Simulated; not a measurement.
# Ta2VIr at 2 levels of theory: results, times and hardware

The system is a crystal of composition Ta2VIr. A relaxation of cell and atoms at the r²SCAN level (4 atoms, 12×12×12 k mesh) needed 63 s, on 1 thread of an Intel Xeon Platinum 8488C (Sapphire Rapids). Every run below took under five minutes.

Starting cell: 4 atoms, space group Fm-3m, edges of 4.486 Å, angles of 60°, 15.96 Å³ per atom. Relaxations of cell and atoms, run with an electronic-structure code. Settings: a 12×12×12 k mesh; no spin polarisation.

| Method | Basis | Relaxed volume (Å³/atom) | Gap (eV) | Wall time | Hardware |
| --- | --- | --- | --- | --- | --- |
| PBE | PAW, 420 eV | 15.93 | none | 10 s | 1 thread, AMD EPYC 9R45 (Zen 5) |
| r²SCAN | PAW, 500 eV | 15.68 | none | 63 s | 1 thread, Intel Xeon Platinum 8488C (Sapphire Rapids) |

No cost ratio is given, since the runs differ in hardware and settings.

The r²SCAN run was launched with `dft run input.yaml --threads 1 --pin off --max-ram 2560MiB --backend cpu --events-out ev --progress --plain --runs-dir out`.

Each time is the wall time of a single run on a host shared with other jobs, which makes it rough. The program was a development build of December 2026, and later builds may differ in speed. Results belong to these settings; their convergence is not shown here.
